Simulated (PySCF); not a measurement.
# What LDA and PBE0 cost for C4H9O

C4H9O (SMILES [CH2]C(C)(C)O) has 14 atoms, and is taken here as neutral and with spin multiplicity 2. A run at the PBE0-D3(BJ)/def2-TZVP level (209 basis functions) took 16 s in PySCF, on 1 thread of an Arm Neoverse V2. Every run below took under a minute.

Neighbour distances: C–O 1.42 Å, C–C 1.50 to 1.53 Å, O–H 0.96 Å, C–H 1.09 to 1.10 Å. Single points, run with PySCF 2.14.0 (with in-house routines). Settings: def2-TZVP (209 functions); unrestricted; density fitting. Each run used 1 thread of an Arm Neoverse V2.
- LDA: 17 s; energy −231.05786 hartree, dipole 1.30 D
- OPBE: 23 s; energy −232.98331 hartree, dipole 1.23 D
- CAM-B3LYP-D3(BJ): 20 s; energy −232.98302 hartree, dipole 1.46 D
- PBE0-D3(BJ): 16 s; energy −232.82554 hartree, dipole 1.39 D

With matching settings and hardware, PBE0-D3(BJ) took about as long as LDA.

Each time is the wall time of a single run on a host shared with other jobs, which makes it rough. The results hold for the settings shown, and need not be converged.
